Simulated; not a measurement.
How long does CCSD(T) take for C3H5ClO2S?

C3H5ClO2S (SMILES C=CCS(=O)(=O)Cl) has 12 atoms, and is taken here as neutral and with spin multiplicity 1. A run at the CCSD(T)/def2-SVP level (131 basis functions) needed 19 s, on 4 threads of an Arm Neoverse V1.

Neighbour distances include: S–Cl 2.15 Å, S–O 1.45 to 1.46 Å, C–S 1.84 Å, C–C 1.34 to 1.49 Å. Single points, run with an electronic-structure code. Each run used 4 threads of an Arm Neoverse V1.

Method   Basis                       Energy (hartree)  Correlation energy (hartree)  Wall time  Notes
MP2      def2-TZVPP (309 functions)  −1124.69029       −1.35606                      9.6 s      15 frozen orbitals
CCSD(T)  def2-SVP (131 functions)    −1123.80848       −1.14782                      19 s       15 frozen orbitals

No ratio is drawn from the two times, since the runs differ in settings.

Another geometry was used too. Neighbour distances include: S–Cl 2.04 Å, S–O 1.42 to 1.43 Å, C–S 1.81 Å, C–C 1.32 to 1.48 Å. Single point, run with an electronic-structure code. Settings: def2-SVP (131 functions); no search from other starts. r²SCAN-D4 took 1.8 s on 4 threads of an Arm Neoverse V1. Result: energy −1125.40974 hartree.

The CCSD(T)/def2-SVP run was launched with:
    dft run input.yaml --threads 4 --pin off --max-ram 7830MiB --events-out events.jsonl --progress --plain --runs-dir runs

Each time is the wall time of a single run on a shared host, where other jobs can slow it. The times of the program are those of a development build of December 2026. Unless noted, its times include a search for a lower state from other starts. Results belong to these settings; their convergence is not shown here.
